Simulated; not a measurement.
# AlAsH2 at 12 levels of theory: results, times and hardware

AlAsH2 has 4 atoms, and is taken here as neutral and with spin multiplicity 3, which need not be its ground state. A run at the CCSDTQ/cc-pVDZ level (55 basis functions) took 59 s, on one NVIDIA H100 GPU and 2 threads of an AMD EPYC 7R13 (Zen 3). Every run below took under five minutes.

Neighbour distances: Al–As 2.35 Å, Al–H 1.59 Å. Single points, computed with an electronic-structure code.

| Method | Basis | Energy (hartree) | Correlation energy (hartree) | Dipole (D) | Wall time | Hardware | Notes |
| --- | --- | --- | --- | --- | --- | --- | --- |
| PBE | cc-pVDZ (55 functions) | −2478.94008 | – | – | 2.3 s | 1 thread, AMD EPYC 7R13 (Zen 3) | unrestricted |
| B97M-V | cc-pVDZ (55 functions) | −2478.94954 | – | – | 4.7 s | 1 thread, AMD EPYC 7R13 (Zen 3) | unrestricted |
| r²SCAN | cc-pVDZ (55 functions) | −2479.38332 | – | 0.47 | 3.6 s | 1 thread, AMD EPYC 7R13 (Zen 3) | unrestricted; also forces |
| HF | cc-pVDZ (55 functions) | −2477.24092 | – | – | 1.4 s | 1 thread, AMD EPYC 7R13 (Zen 3) | unrestricted |
| B3LYP | cc-pVDZ (55 functions) | −2479.48801 | – | – | 1.9 s | 1 thread, AMD EPYC 7R13 (Zen 3) | unrestricted |
| PBE0 | cc-pVDZ (55 functions) | −2479.03589 | – | 0.41 | 2.3 s | 1 thread, AMD EPYC 7R13 (Zen 3) | unrestricted; also forces |
| ωB97M-V | cc-pVDZ (55 functions) | −2479.27755 | – | 0.46 | 8.5 s | 1 thread, AMD EPYC 7R13 (Zen 3) | unrestricted; also forces |
| B2PLYP | cc-pVDZ (55 functions) | −2478.87981 | – | – | 2.4 s | 1 thread, AMD EPYC 7R13 (Zen 3) | 19 frozen orbitals; unrestricted |
| RPA@PBE | cc-pVDZ (55 functions) | −2477.49746 | −0.28224 | – | 3.7 s | 1 thread, AMD EPYC 7R13 (Zen 3) | 19 frozen orbitals; unrestricted |
| CCSD(T) | cc-pVDZ (55 functions) | −2477.40798 | −0.16706 | – | 5.5 s | 1 thread, AMD EPYC 7R13 (Zen 3) | 19 frozen orbitals; unrestricted; also forces |
| CCSD(T) | cc-pVTZ (105 functions) | −2477.53184 | −0.20686 | – | 4.8 s | 1 × NVIDIA H100 + 2 threads, AMD EPYC 7R13 (Zen 3) | 19 frozen orbitals; unrestricted; also forces |
| CCSDT(Q) | cc-pVDZ (55 functions) | −2477.40904 | −0.16812 | – | 12 s | 1 thread, AMD EPYC 7R13 (Zen 3) | 19 frozen orbitals; unrestricted |
| CCSDTQ | cc-pVDZ (55 functions) | −2477.40881 | −0.17224 | – | 59 s | 1 × NVIDIA H100 + 2 threads, AMD EPYC 7R13 (Zen 3) | 19 frozen orbitals; restricted open-shell |

No ratio to PBE/cc-pVDZ is drawn for the higher levels, because of different hardware or settings or searches for a lower state. CCSDT(Q)/cc-pVDZ lies 1.06 millihartree below CCSD(T)/cc-pVDZ.

The CCSDTQ/cc-pVDZ run was launched with `dft run in.yaml --threads 2 --pin off --events-out ev --progress --plain --max-ram 24576MiB --backend cuda --devices 0, --max-vram 18GiB`.

Times are wall-clock times, each measured once on a shared host, where other jobs can slow it. Other jobs may have used the GPU too. The program was a development build of December 2026, and later builds may differ in speed. Unless noted, its times include a search for a lower state from other starts. Results belong to these settings; their convergence is not shown here.
